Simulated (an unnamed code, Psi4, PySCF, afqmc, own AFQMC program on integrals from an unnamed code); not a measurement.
# Timings for CS: PBE and more

CS (SMILES [C-]#[S+]) has 2 atoms, and is taken here as neutral and with spin multiplicity 3, which need not be its ground state.

Neighbour distances: C–S 1.53 Å. Single points, run with the unnamed code. Settings: unrestricted.

| Method | Basis | Energy (hartree) | Correlation energy (hartree) | Wall time | Hardware | Notes |
| --- | --- | --- | --- | --- | --- | --- |
| BLYP | cc-pVTZ (64 functions) | −436.11406 | – | 8.4 s | 1 thread, Arm Neoverse V1 |  |
| PBE | cc-pVTZ (64 functions) | −435.90162 | – | 8.4 s | 1 thread, Arm Neoverse V1 |  |
| r²SCAN | cc-pVTZ (64 functions) | −436.07524 | – | 8.1 s | 1 thread, Arm Neoverse V1 |  |
| HF | cc-pVTZ (64 functions) | −435.26983 | – | 1.5 s | 1 thread, Arm Neoverse V1 |  |
| B3LYP | cc-pVTZ (64 functions) | −436.13658 | – | 3.9 s | 1 thread, Arm Neoverse V1 |  |
| HSE06 | cc-pVTZ (64 functions) | −435.92335 | – | 5.7 s | 1 thread, Arm Neoverse V1 |  |
| PBE0 | cc-pVTZ (64 functions) | −435.93271 | – | 3.6 s | 1 thread, Arm Neoverse V1 |  |
| PBE-QIDH | cc-pVTZ (64 functions) | −435.83475 | – | 5.4 s | 1 thread, Arm Neoverse V1 | 6 frozen orbitals |
| MP2 | cc-pVTZ (64 functions) | −435.50819 | −0.23836 | 2.9 s | 1 thread, Arm Neoverse V1 | 6 frozen orbitals |
| RPA@PBE | cc-pVTZ (64 functions) | −435.70537 | −0.46867 | 12 s | 1 thread, Arm Neoverse V1 | 6 frozen orbitals |
| CCSD(T) | cc-pVTZ (64 functions) | −435.56373 | −0.29390 | 6.0 s | 1 thread, Arm Neoverse V1 | 6 frozen orbitals |
| CCSDT | STO-3G (14 functions) | −430.47594 | −0.07483 | 0.79 s | 1 thread, Intel Xeon 6975P-C (Granite Rapids) | 6 frozen orbitals |
| CCSDT(Q) | STO-3G (14 functions) | −430.47625 | −0.07513 | 1.4 s | 1 thread, Intel Xeon 6975P-C (Granite Rapids) | 6 frozen orbitals |
| CCSDTQ | STO-3G (14 functions) | −430.47632 | −0.07520 | 17 s | 1 thread, Intel Xeon 6975P-C (Granite Rapids) | 6 frozen orbitals |
| full CI | STO-3G (14 functions) | −430.47635 | – | 0.28 s | 1 thread, Intel Xeon 6975P-C (Granite Rapids) | 6 frozen orbitals |

No ratio to PBE/cc-pVTZ is drawn for the higher levels, because of different hardware or settings or searches for a lower state. ⟨S²⟩ of the unrestricted determinant reaches 2.50, against 2.00 for a pure spin state. MP2/cc-pVTZ gives 81 % of the correlation energy of CCSD(T)/cc-pVTZ. The T1 diagnostic reaches 0.075, so coupled cluster is less dependable here than usual.

Another geometry was used too. Neighbour distances: C–S 1.57 Å. Single point, run with afqmc (an in-house AFQMC program). Settings: def2-TZVP (68 functions); unrestricted; 10 correlated electrons; integrals made beforehand. AFQMC/CISD (phaseless, with the CISD trial state; statistical error 0.18 millihartree) result: energy −435.56294 hartree.

Neighbour distances: C–S 1.53 Å. Single points, computed with Psi4 1.11. Settings: cc-pVTZ (64 functions); unrestricted.

| Method | Energy (hartree) | Correlation energy (hartree) | Dipole (D) | Hardware | Notes |
| --- | --- | --- | --- | --- | --- |
| BLYP | −436.11406 | – | 0.18 | 1 thread, Intel Xeon 6975P-C (Granite Rapids) | also forces |
| TPSS | −436.15498 | – | 0.01 | 1 thread, Intel Xeon 6975P-C (Granite Rapids) | also forces |
| HF | −435.26983 | – | 0.53 | 1 thread, Intel Xeon 6975P-C (Granite Rapids) | also forces |
| B3LYP | −436.13658 | – | 0.03 | 1 thread, Intel Xeon 6975P-C (Granite Rapids) | also forces |
| B2PLYP | −435.96180 | – | – | 1 thread, Intel Xeon Platinum 8259CL (Cascade Lake) | 6 frozen orbitals; density fitting for correlation |
| MP2 | −435.50819 | −0.23836 | – | 1 thread, Intel Xeon 6975P-C (Granite Rapids) | 6 frozen orbitals |
| MP3 | −435.53180 | −0.26197 | – | 1 thread, AMD EPYC 9R45 (Zen 5) | 6 frozen orbitals |
| CCSD(T) | −435.56373 | −0.29390 | – | 1 thread, Intel Xeon 6975P-C (Granite Rapids) | 6 frozen orbitals |

⟨S²⟩ of the unrestricted determinant reaches 2.38, against 2.00 for a pure spin state. MP2 gives 81 % of the correlation energy of CCSD(T). The T1 diagnostic reaches 0.094, so coupled cluster is less dependable here than usual.

The geometry is the same as just above. Single points, computed with PySCF 2.14.0. Settings: unrestricted. Each one ran with 1 thread of an Arm Neoverse V1.

| Method | Basis | Energy (hartree) | Correlation energy (hartree) | Dipole (D) | Notes |
| --- | --- | --- | --- | --- | --- |
| PBE | cc-pVTZ (64 functions) | −435.90162 | – | 0.10 |  |
| r²SCAN | cc-pVTZ (64 functions) | −436.07524 | – | 0.15 |  |
| B3LYP | cc-pVTZ (64 functions) | −436.13658 | – | 0.03 |  |
| B2PLYP | cc-pVTZ (64 functions) | −435.96179 | – | – | 6 frozen orbitals |
| MP2 | STO-3G (14 functions) | −430.43952 | −0.03840 | – | 6 frozen orbitals |
| CISD | STO-3G (14 functions) | −430.47056 | −0.06944 | – | 6 frozen orbitals |
| CCSD(T) | cc-pVTZ (64 functions) | −435.56373 | −0.29390 | – | 6 frozen orbitals |
| CCSDT | STO-3G (14 functions) | −430.47594 | −0.07483 | – | 6 frozen orbitals |

⟨S²⟩ of the unrestricted determinant reaches 2.50, against 2.00 for a pure spin state. The T1 diagnostic reaches 0.075, so coupled cluster is less dependable here than usual.

The AFQMC/CISD/def2-TZVP run was launched with `afqmc ham --method phaseless --trial cisd --walkers 4000 --populations 20 --least-time 60 --time-step 0.005 --steps-per-block 50 --equilibration-blocks 28 --max-blocks 4000 --target-error 0.00019 --factor-cut 1e-05 --start spin_pure --seed 611 --release-times 0.24,0.51,0.99,1.62,2.4 --release-step 0.03 --release-every 3 --taylor-order 6`.

Times are wall-clock times, each measured once on a shared host, where other jobs can slow it. The unnamed code was a development build of December 2026, and later builds may differ in speed. Unless noted, its times include a search for a lower state from other starts. Results belong to these settings; their convergence is not shown here.
